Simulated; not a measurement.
# Timings for C3H12GaN3: LDA, CCSD(T) and more

C3H12GaN3 (SMILES C[NH][Ga]([NH]C)[NH]C) has 19 atoms, and is taken here as neutral and with spin multiplicity 1. A run at the CCSD(T)/def2-TZVPP level (402 basis functions) finished in 21 s, on one NVIDIA H100 GPU and 2 threads of an AMD EPYC 7R13 (Zen 3).

Neighbour distances: Ga–N 1.82 Å, C–N 1.44 Å, N–H 1.01 Å, C–H 1.09 to 1.10 Å. Single points, computed with an electronic-structure code. Each one ran with one NVIDIA H100 GPU and 2 threads of an AMD EPYC 7R13 (Zen 3).

| Method | Basis | Energy (hartree) | Correlation energy (hartree) | HOMO–LUMO gap (eV) | Dipole (D) | Wall time | Notes |
| --- | --- | --- | --- | --- | --- | --- | --- |
| LDA | def2-TZVPP (402 functions) | −2205.27916 | – | 4.14 | – | 7.0 s |  |
| revPBE-D4 | def2-TZVPP (402 functions) | −2210.60616 | – | 4.29 | – | 9.0 s |  |
| B97M-V | def2-TZVPP (402 functions) | −2210.39627 | – | 4.65 | – | 9.0 s |  |
| r²SCAN-D4 | def2-TZVPP (402 functions) | −2210.62129 | – | 4.88 | 0.64 | 7.5 s | also forces |
| HSE06-D4 | def2-TZVPP (402 functions) | −2210.19886 | – | 5.68 | – | 10 s |  |
| PBE0-D4 | def2-TZVPP (402 functions) | −2210.21640 | – | 6.45 | – | 8.0 s |  |
| r²SCANh-D4 | def2-TZVPP (402 functions) | −2210.59796 | – | 5.69 | – | 11 s |  |
| PBE-QIDH | def2-TZVPP (402 functions) | −2209.83376 | – | – | – | 10 s | 15 frozen orbitals |
| MP2 | def2-QZVPP (791 functions) | −2209.10940 | −1.72412 | – | – | 15 s | 15 frozen orbitals |
| RPA@PBE | def2-TZVPP (402 functions) | −2209.49138 | −2.25212 | – | – | 14 s | 15 frozen orbitals |
| CCSD(T) | def2-TZVPP (402 functions) | −2208.83392 | −1.50342 | – | – | 21 s | 15 frozen orbitals |

No ratio to LDA/def2-TZVPP is drawn for the higher levels, because of different settings or a GPU on a shared host.

The CCSD(T)/def2-TZVPP run was launched with `dft run in.yaml --threads 2 --pin off --events-out ev --progress --plain --max-ram 32768MiB --backend cuda --devices 0, --max-vram 18GiB`.

Each time is the wall time of a single run on a host shared with other jobs, which makes it rough. Other jobs may have used the GPU too. The program was a development build of December 2026, and later builds may differ in speed. Unless noted, its times include a search for a lower state from other starts. The results hold for the settings shown, and need not be converged.
